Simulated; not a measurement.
# The cost of calculations on C3H8OZn

C3H8OZn (SMILES CC(C)[O][ZnH]) has 13 atoms, and is taken here as neutral and with spin multiplicity 1. A run at the CCSD(T)/def2-TZVPP level (300 basis functions) took 23 min, on 4 threads of an Arm Neoverse V2.

Neighbour distances include: Zn–O 1.78 Å, C–O 1.40 Å, C–C 1.52 Å, Zn–H 1.51 Å. Single points, computed with an electronic-structure code. Each one ran with 4 threads of an Arm Neoverse V2.

| Method | Basis | Energy (hartree) | Correlation energy (hartree) | HOMO–LUMO gap (eV) | Dipole (D) | Wall time | Notes |
| --- | --- | --- | --- | --- | --- | --- | --- |
| BLYP-D4 | def2-TZVPP (300 functions) | −1973.85693 | – | 4.75 | – | 3.7 s |  |
| revPBE-D4 | def2-TZVPP (300 functions) | −1973.68152 | – | 4.83 | – | 3.5 s |  |
| B97M-V | def2-TZVPP (300 functions) | −1973.46280 | – | 5.21 | – | 17 s |  |
| r²SCAN-D4 | def2-TZVPP (300 functions) | −1973.71230 | – | 5.42 | 0.89 | 8.0 s | also forces |
| HSE06-D4 | def2-TZVPP (300 functions) | −1973.34956 | – | 6.21 | – | 6.0 s |  |
| PBE0-D4 | def2-TZVPP (300 functions) | −1973.36291 | – | 6.98 | – | 6.0 s |  |
| ωB97X-V | def2-TZVPP (300 functions) | −1973.60885 | – | 11.16 | – | 13 s |  |
| PBE-QIDH | def2-TZVPP (300 functions) | −1973.08430 | – | – | – | 11 s | 13 frozen orbitals |
| MP2 | def2-QZVPP (568 functions) | −1972.42381 | −1.37180 | – | – | 47 s | 13 frozen orbitals |
| RPA@PBE | def2-TZVPP (300 functions) | −1972.83198 | −1.91581 | – | – | 11 s | 13 frozen orbitals |
| CCSD(T) | def2-TZVPP (300 functions) | −1972.32051 | −1.31990 | – | – | 23 min | 13 frozen orbitals |

At the same numerical settings on the same kind of machine, PBE-QIDH/def2-TZVPP took about 3.0 times as long as BLYP-D4/def2-TZVPP, RPA@PBE/def2-TZVPP about 2.9 times and CCSD(T)/def2-TZVPP about 370 times. No ratio to BLYP-D4/def2-TZVPP is drawn for r²SCAN-D4/def2-TZVPP or MP2/def2-QZVPP, since the runs differ in settings.

The CCSD(T)/def2-TZVPP run was launched with `dft run in.yaml --threads 4 --pin off --events-out ev --progress --plain --max-ram 11315MiB`.

Each time is the wall time of a single run on a host shared with other jobs, which makes it rough. The program was a development build of December 2026, and later builds may differ in speed. Unless noted, its times include a search for a lower state from other starts. The results hold for the settings shown, and need not be converged.
